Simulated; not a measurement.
# What HF and r²SCAN cost for CH5LiOSi2

CH5LiOSi2 has 10 atoms, and is taken here as neutral and with spin multiplicity 1. A run at the r²SCAN-D4/def2-SVP level (98 basis functions) needed 1.9 s, on 2 threads of an Arm Neoverse V2. Every run below took under ten seconds.

Neighbour distances include: Si–Si 2.32 Å, Si–O 1.55 Å, Si–C 1.93 Å, Li–Si 2.65 to 2.78 Å. Single points, computed with an electronic-structure code. Hardware for each run: 2 threads of an Arm Neoverse V2.

| Method | Basis | Energy (hartree) | Wall time | Notes |
| --- | --- | --- | --- | --- |
| r²SCAN-D4 | def2-SVP (98 functions) | −702.47823 | 1.9 s | no search from other starts |
| HF | STO-3G (38 functions) | −692.73014 | 0.14 s |  |

No cost ratio is given, since the runs differ in settings.

The r²SCAN-D4/def2-SVP run was launched with `dft run input.yaml --threads 2 --pin off --max-ram 4350MiB --events-out events.jsonl --progress --plain --runs-dir runs`.

Each time is the wall time of a single run on a host shared with other jobs, which makes it rough. The times of the program are those of a development build of December 2026. Unless noted, its times include a search for a lower state from other starts. Results belong to these settings; their convergence is not shown here.
